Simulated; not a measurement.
CH3F3Zr: results and run times by method

CH3F3Zr has 8 atoms, and is taken here as neutral and with spin multiplicity 3, which need not be its ground state. A run at the CCSD(T)/def2-SVP level (102 basis functions) took 87 s, on 2 threads of an Arm Neoverse V1.

Neighbour distances: Zr–F 1.90 Å, Zr–C 2.20 Å, C–H 1.10 Å. Single points, computed with an electronic-structure code. Settings: def2-TZVP (182 functions); unrestricted; no search from other starts; core potential. Hardware for each run: 4 threads of an Arm Neoverse V2.

Method     Energy (hartree)  Wall time  Notes
PBE-D4     −386.40120        6.5 s      started from an earlier run
r²SCAN-D4  −386.60549        21 s       started from an earlier run
PBE0-D4    −386.37679        9.5 s

No ratio to PBE-D4 is drawn for r²SCAN-D4 or PBE0-D4, because of different settings or a start from an earlier run.

Another geometry was used too. Neighbour distances: Zr–F 1.91 to 1.92 Å, Zr–C 2.96 Å, C–H 1.09 Å. Single points, computed with an electronic-structure code. Settings: unrestricted; core potential. Each run used 2 threads of an Arm Neoverse V1.

Method   Basis                       Energy (hartree)  Correlation energy (hartree)  Wall time  Notes
MP2      def2-TZVPP (222 functions)  −386.03958        −1.23460                      18 s       4 frozen orbitals
CCSD(T)  def2-SVP (102 functions)    −385.32473        −0.95722                      87 s       4 frozen orbitals

No ratio is drawn from the two times, since the runs differ in settings.

The CCSD(T)/def2-SVP run was launched with:
    dft run input.yaml --threads 2 --pin off --max-ram 5220MiB --events-out events.jsonl --progress --plain --runs-dir runs

Times are wall-clock times, each measured once on a shared host, where other jobs can slow it. The program was a development build of December 2026, and later builds may differ in speed. Unless noted, its times include a search for a lower state from other starts. Results belong to these settings; their convergence is not shown here.
